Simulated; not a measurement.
# The cost of calculations on K2Sn2Cl6

K2Sn2Cl6 has 10 atoms, and is taken here with a charge of +1 and with spin multiplicity 2. A run at the PBE0-D4/def2-TZVP level (388 basis functions) needed 63 s, on 6 threads of an Intel Xeon at 2.5 GHz. Every run below took under five minutes.

Neighbour distances: K–Sn 3.76 to 3.81 Å, Sn–Cl 2.49 to 2.59 Å, K–K 4.08 Å, K–Cl 2.98 to 3.21 Å. Single points, computed with an electronic-structure code. Settings: def2-TZVP (388 functions); unrestricted; no search from other starts; core potential. Hardware for each run: 6 threads of an Intel Xeon at 2.5 GHz.

| Method | Energy (hartree) | Wall time | Notes |
| --- | --- | --- | --- |
| PBE-D4 | −4388.45551 | 28 s | started from an earlier run |
| B97M-V | −4388.98701 | 1.9 min | started from an earlier run |
| PBE0-D4 | −4388.76416 | 63 s |  |

No ratio to PBE-D4 is drawn for B97M-V or PBE0-D4, because of different settings or a start from an earlier run.

The PBE0-D4 run was launched with `dft run in.yaml --threads 6 --pin off --events-out ev --progress --plain --max-ram 7833MiB`.

Times are wall-clock times, each measured once on a host shared with other jobs, which makes it rough. The program was a development build of December 2026, and later builds may differ in speed. The results hold for the settings shown, and need not be converged.
